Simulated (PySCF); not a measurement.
# C3H4FO2 at 2 levels of theory: results, times and hardware

C3H4FO2 (SMILES [O-]C1(F)CCO1) has 10 atoms, and is taken here with a charge of −1 and with spin multiplicity 1. A run at the ωB97X-D3(BJ)/ma-def2-TZVP level (234 basis functions) took 11 s in PySCF, on 1 thread of an Arm Neoverse V2. Every run below took under a minute.

Neighbour distances: C–F 1.52 Å, C–O 1.23 to 1.50 Å, C–C 1.52 to 1.57 Å, C–H 1.10 to 1.11 Å. Single points, run with PySCF 2.14.0 (with in-house routines). Settings: ma-def2-TZVP (234 functions); density fitting. Each run used 1 thread of an Arm Neoverse V2.

| Method | Energy (hartree) | HOMO–LUMO gap (eV) | Wall time |
| --- | --- | --- | --- |
| BLYP-D3(BJ) | −367.13070 | 3.11 | 23 s |
| ωB97X-D3(BJ) | −367.27768 | 8.36 | 11 s |

At the same numerical settings on the same kind of machine, ωB97X-D3(BJ) took about 0.50 times as long as BLYP-D3(BJ). A ratio under one can come from fewer iterations or a quieter host.

Each time is the wall time of a single run on a shared host, where other jobs can slow it. The results hold for the settings shown, and need not be converged.
